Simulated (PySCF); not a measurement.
# How long does PBE0 take for C7H10?

C7H10 (SMILES C1=CCCC=CC1) has 17 atoms, and is taken here as neutral and with spin multiplicity 1. An NMR calculation at the PBE0/pcSseg-1 level (169 basis functions) finished in 32 s in PySCF, on 1 thread of an Arm Neoverse N1. Every run below took under a minute.

Neighbour distances: C–C 1.32 to 1.53 Å, C–H 1.08 to 1.10 Å. NMR calculation, computed with PySCF 2.14.0 (with in-house routines). Settings: pcSseg-1 (169 functions); density fitting; continuum solvent, tetrahydrofuran. PBE0 took 32 s on 1 thread of an Arm Neoverse N1. Result: mean C shielding 95.1 ppm, mean H shielding 27.64 ppm, HOMO–LUMO gap 7.27 eV.

Neighbour distances: C–C 1.32 to 1.53 Å, C–H 1.08 to 1.10 Å. NMR calculation, computed with PySCF 2.14.0 (with in-house routines). Settings: pcSseg-1 (169 functions); density fitting. PBE took 30 s on 1 thread of an AMD EPYC 7B13 (Zen 3). Result: mean C shielding 90.8 ppm, mean H shielding 27.58 ppm, HOMO–LUMO gap 5.12 eV.

Times are wall-clock times, each measured once on a shared host, where other jobs can slow it. Results belong to these settings; their convergence is not shown here.
